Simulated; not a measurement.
# The cost of calculations on C7H7ClF

C7H7ClF (SMILES FC(Cl)C1=CC[CH+]C=C1) has 16 atoms, and is taken here with a charge of +1 and with spin multiplicity 1. A run at the r²SCAN-D4/def2-SVP level (165 basis functions) finished in 3.3 s, on 4 threads of an Arm Neoverse V1. Every run below took under ten seconds.

Neighbour distances: C–Cl 1.81 Å, C–F 1.35 Å, C–C 1.37 to 1.50 Å, C–H 1.08 to 1.11 Å. Single points, computed with an electronic-structure code. Each run used 4 threads of an Arm Neoverse V1.

| Method | Basis | Energy (hartree) | Wall time | Notes |
| --- | --- | --- | --- | --- |
| r²SCAN-D4 | def2-SVP (165 functions) | −830.03970 | 3.3 s | no search from other starts |
| HF | STO-3G (56 functions) | −818.27702 | 0.28 s |  |

No ratio is drawn from the two times, since the runs differ in settings.

The r²SCAN-D4/def2-SVP run was launched with `dft run input.yaml --threads 4 --pin off --max-ram 7830MiB --events-out events.jsonl --progress --plain --runs-dir runs`.

Each time is the wall time of a single run on a host shared with other jobs, which makes it rough. The times of the program are those of a development build of December 2026. Unless noted, its times include a search for a lower state from other starts. The results hold for the settings shown, and need not be converged.
